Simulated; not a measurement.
# Timings for CH8AlN: PBE, CCSD(T) and more

CH8AlN has 11 atoms, and is taken here as neutral and with spin multiplicity 1. A run at the CCSD(T)/def2-TZVPP level (216 basis functions) needed 26 s, on 2 threads of an Intel Xeon 6975P-C (Granite Rapids). Every run below took under a minute.

Neighbour distances include: Al–N 1.77 Å, C–N 1.45 Å, Al–H 1.58 Å, N–H 1.01 Å. No bond of normal length joins CH6AlN and H2, which come within 2.67 Å. Single points, run with an electronic-structure code. Hardware for each run: 2 threads of an Intel Xeon 6975P-C (Granite Rapids).

| Method | Basis | Energy (hartree) | Correlation energy (hartree) | HOMO–LUMO gap (eV) | Wall time | Notes |
| --- | --- | --- | --- | --- | --- | --- |
| LDA | def2-TZVPP (216 functions) | −338.17847 | – | – | 0.85 s |  |
| PBE-D4 | def2-TZVPP (216 functions) | −339.85521 | – | – | 1.4 s |  |
| B97M-V | def2-TZVPP (216 functions) | −340.06529 | – | – | 6.0 s |  |
| r²SCAN-D4 | def2-TZVPP (216 functions) | −340.03908 | – | – | 2.3 s |  |
| B3LYP-D4 | def2-TZVPP (216 functions) | −340.17532 | – | – | 1.9 s |  |
| PBE0-D4 | def2-TZVPP (216 functions) | −339.89360 | – | 6.49 | 1.8 s |  |
| ωB97M-V | def2-TZVPP (216 functions) | −340.04376 | – | – | 4.5 s |  |
| PBE-QIDH | def2-TZVPP (216 functions) | −339.79089 | – | – | 3.5 s | 7 frozen orbitals |
| MP2 | def2-QZVPP (424 functions) | −339.47800 | −0.54499 | – | 15 s | 7 frozen orbitals |
| RPA@PBE | def2-TZVPP (216 functions) | −339.79190 | −0.90887 | – | 3.3 s | 7 frozen orbitals |
| CCSD(T) | def2-TZVPP (216 functions) | −339.49255 | −0.57249 | – | 26 s | 7 frozen orbitals |

At the same numerical settings on the same kind of machine, PBE-QIDH/def2-TZVPP took about 2.6 times as long as PBE-D4/def2-TZVPP, RPA@PBE/def2-TZVPP about 2.4 times and CCSD(T)/def2-TZVPP about 19 times. No ratio to PBE-D4/def2-TZVPP is drawn for MP2/def2-QZVPP, since the runs differ in settings.

The CCSD(T)/def2-TZVPP run was launched with `dft run in.yaml --threads 2 --pin off --events-out ev --progress --plain --max-ram 4352MiB`.

Times are wall-clock times, each measured once on a shared host, where other jobs can slow it. The program was a development build of December 2026, and later builds may differ in speed. Unless noted, its times include a search for a lower state from other starts. Results belong to these settings; their convergence is not shown here.
